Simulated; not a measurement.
# The cost of calculations on C2H7NSSi

C2H7NSSi has 12 atoms, and is taken here with a charge of +1 and with spin multiplicity 2. A run at the PBE0-D4/def2-mTZVPP level (151 basis functions) needed 6.5 s, on 4 threads of an Arm Neoverse V2. Every run below took under five minutes.

Neighbour distances include: Si–S 1.98 Å, Si–C 1.68 Å, C–N 1.25 Å, C–C 1.24 Å. The geometry need not be a minimum. Single point with forces, computed with an electronic-structure code. Settings: def2-mTZVPP (151 functions); unrestricted. PBE0-D4 took 6.5 s on 4 threads of an Arm Neoverse V2. Result: energy −822.11226 hartree.

Another geometry was used too. Neighbour distances include: Si–S 2.50 Å, Si–C 1.86 Å, C–N 1.77 Å, C–C 1.67 Å. The geometry need not be a minimum. Single point with forces, computed with an electronic-structure code. Settings: def2-TZVPD (263 functions); unrestricted. ωB97 took 86 s on 4 threads of an Arm Neoverse V2. Result: energy −822.06815 hartree.

The PBE0-D4/def2-mTZVPP run was launched with `dft run in.yaml --threads 4 --pin off --events-out ev --progress --plain --max-ram 10444MiB`.

Each time is the wall time of a single run on a shared host, where other jobs can slow it. The times of the program are those of a development build of December 2026. Unless noted, its times include a search for a lower state from other starts. The results hold for the settings shown, and need not be converged.
